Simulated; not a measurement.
# Timings for CH5GaOS2: PBE, CCSD(T) and more

CH5GaOS2 (SMILES C[O][Ga]([SH])[SH]) has 10 atoms, and is taken here as neutral and with spin multiplicity 1. A run at the CCSD(T)/def2-TZVPP level (264 basis functions) took 3.0 s, on one NVIDIA H100 GPU and 2 threads of an AMD EPYC 7R13 (Zen 3). Every run below took under a minute.

Neighbour distances include: Ga–S 2.19 Å, Ga–O 1.77 Å, C–O 1.41 Å, S–H 1.34 Å. Single points, run with an electronic-structure code.

| Method | Basis | Energy (hartree) | Correlation energy (hartree) | HOMO–LUMO gap (eV) | Dipole (D) | Wall time | Hardware | Notes |
| --- | --- | --- | --- | --- | --- | --- | --- | --- |
| PBE-D4 | def2-TZVPP (264 functions) | −2836.98605 | – | 4.68 | 0.36 | 5.5 s | 2 threads, AMD EPYC 7R13 (Zen 3) | also forces |
| r²SCAN-D4 | def2-TZVPP (264 functions) | −2837.62628 | – | 5.28 | 0.36 | 9.0 s | 2 threads, AMD EPYC 7R13 (Zen 3) | also forces |
| B3LYP-D4 | def2-TZVPP (264 functions) | −2837.85068 | – | 6.33 | 0.37 | 10 s | 2 threads, AMD EPYC 7R13 (Zen 3) | also forces |
| PBE0-D4 | def2-TZVPP (264 functions) | −2837.09546 | – | 6.91 | – | 7.0 s | 2 threads, AMD EPYC 7R13 (Zen 3) |  |
| ωB97M-V | def2-TZVPP (264 functions) | −2837.55263 | – | 10.93 | 0.36 | 21 s | 2 threads, AMD EPYC 7R13 (Zen 3) | also forces |
| B2PLYP | def2-TZVPP (264 functions) | −2837.04408 | – | – | – | 12 s | 2 threads, AMD EPYC 7R13 (Zen 3) | 21 frozen orbitals |
| MP2 | def2-QZVPP (493 functions) | −2835.49450 | −1.29790 | – | – | 4.4 s | 1 × NVIDIA H100 + 2 threads, AMD EPYC 7R13 (Zen 3) | 21 frozen orbitals |
| CCSD(T) | def2-TZVPP (264 functions) | −2835.20318 | −1.07450 | – | – | 3.0 s | 1 × NVIDIA H100 + 2 threads, AMD EPYC 7R13 (Zen 3) | 21 frozen orbitals |

With matching settings and hardware, ωB97M-V/def2-TZVPP took about 2.3 times as long as r²SCAN-D4/def2-TZVPP. No ratio to r²SCAN-D4/def2-TZVPP is drawn for some of the others, since the runs differ in hardware or settings.

Neighbour distances at the start include: Ga–S 2.22 to 2.24 Å, Ga–O 1.75 Å, C–O 1.42 Å, S–H 1.33 Å. Geometry optimisation, run with an electronic-structure code. Settings: def2-TZVP (214 functions). PBE0-D4 took 13 s on one NVIDIA H100 GPU and 2 threads of an AMD EPYC 7R13 (Zen 3). Result: energy −2837.09309 hartree, dipole 0.34 D.

The CCSD(T)/def2-TZVPP run was launched with `dft run in.yaml --threads 2 --pin off --events-out ev --progress --plain --max-ram 22528MiB --backend cuda --devices 0, --max-vram 18GiB`.

Times are wall-clock times, each measured once on a host shared with other jobs, which makes it rough. Other jobs may have used the GPU too. The times of the program are those of a development build of December 2026. Unless noted, its times include a search for a lower state from other starts. The results hold for the settings shown, and need not be converged.
